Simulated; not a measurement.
# The cost of calculations on MgSiH3

MgSiH3 has 5 atoms, and is taken here as neutral and with spin multiplicity 2. A run at the CCSD(T)/def2-TZVPP level (116 basis functions) needed 20 s, on 2 threads of an Intel Xeon Platinum 8223CL. Every run below took under a minute.

Neighbour distances: Mg–Si 2.54 Å, Si–H 1.55 Å, H–H 0.75 Å. No bond of normal length joins MgSiH and H2, which come within 3.37 Å. Single points, computed with an electronic-structure code. Settings: def2-TZVPP (116 functions); unrestricted. Each one ran with 2 threads of an Intel Xeon Platinum 8223CL.
- PBE-D4: 2.3 s; energy −490.99589 hartree
- r²SCAN-D4: 5.5 s; energy −491.20926 hartree
- B3LYP-D4: 3.6 s; energy −491.32262 hartree
- PBE0-D4: 3.6 s; energy −491.03782 hartree
- ωB97M-V: 9.5 s; energy −491.21674 hartree
- CCSD(T) (6 frozen orbitals): 20 s; energy −490.55432 hartree, correlation energy −0.35943 hartree

No ratio to PBE-D4 is drawn for the higher levels, because of different settings or searches for a lower state. ⟨S²⟩ of the unrestricted determinant reaches 1.48, against 0.75 for a pure spin state. The T1 diagnostic reaches 0.059, so coupled cluster is less dependable here than usual.

The CCSD(T) run was launched with `dft run in.yaml --threads 2 --pin off --events-out ev --progress --plain --max-ram 4352MiB`.

Times are wall-clock times, each measured once on a shared host, where other jobs can slow it. The times of the program are those of a development build of December 2026. Unless noted, its times include a search for a lower state from other starts. The results hold for the settings shown, and need not be converged.
